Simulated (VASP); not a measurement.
# Timings for ZrGa2: PBE and HSE06

The system is a crystal of composition ZrGa2. A run at the HSE06 level (3 atoms, 3×3×3 k mesh) took 4.8 min in VASP, with 1 MPI rank on an Intel Xeon.

Cell: 3 atoms, space group Fm-3m, edges of 4.343 Å, angles of 60°, 19.30 Å³ per atom. Single points with fields on a grid, run with VASP 6.6.1. Settings: no spin polarisation.
- PBE (plane waves to 500 eV with PAW (Ga_d, Zr_sv); 5×5×5 shifted mesh; symmetry off): 4.8 min with 1 MPI rank on an Intel Xeon Platinum 8481C (Sapphire Rapids); no gap, pressure 12.9 GPa
- HSE06 (plane waves to 400 eV with PAW (Ga_d, Zr_sv); 3×3×3 mesh): 4.8 min with 1 MPI rank on an Intel Xeon; no gap, pressure 11.4 GPa

No ratio is drawn from the two times, since the runs differ in hardware and settings. The time of HSE06 includes a first step with PBE, which took 5.8 s.

Each step of the HSE06 run was launched with `mpirun -np 1 vasp_std > vasp.out`.

Each time is the wall time of a single run on a host shared with other jobs, which makes it rough. The 3×3×3 mesh is coarse, and a denser one would cost more. The results hold for the settings shown, and need not be converged.
